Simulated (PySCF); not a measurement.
# How long does PBE0 take for C7H8Se?

C7H8Se (SMILES CC#CC1C=C[Se]C1) has 16 atoms, and is taken here as neutral and with spin multiplicity 1. An NMR calculation at the PBE0/pcSseg-1 level (200 basis functions) took 18 s in PySCF, on 1 thread of an Intel Xeon 6975P-C (Granite Rapids).

Neighbour distances: C–Se 1.90 to 1.98 Å, C–C 1.20 to 1.54 Å, C–H 1.08 to 1.10 Å. NMR calculations, computed with PySCF 2.14.0 (with in-house routines). Settings: density fitting. Each run used 1 thread of an Intel Xeon 6975P-C (Granite Rapids).
- KT3 (cc-pVDZ, 165 functions): 28 s; mean C shielding 128.2 ppm, mean H shielding 28.33 ppm, HOMO–LUMO gap 3.84 eV
- PBE0 (pcSseg-1, 200 functions; also field gradients): 18 s; mean C shielding 110.7 ppm, mean H shielding 28.13 ppm, HOMO–LUMO gap 5.79 eV
- X3LYP (pcSseg-0, 104 functions): 10 s; mean C shielding 113.5 ppm, mean H shielding 30.00 ppm, HOMO–LUMO gap 5.73 eV

No ratio to KT3/cc-pVDZ is drawn for PBE0/pcSseg-1 or X3LYP/pcSseg-0, since the runs differ in settings.

Times are wall-clock times, each measured once on a host shared with other jobs, which makes it rough. Results belong to these settings; their convergence is not shown here.
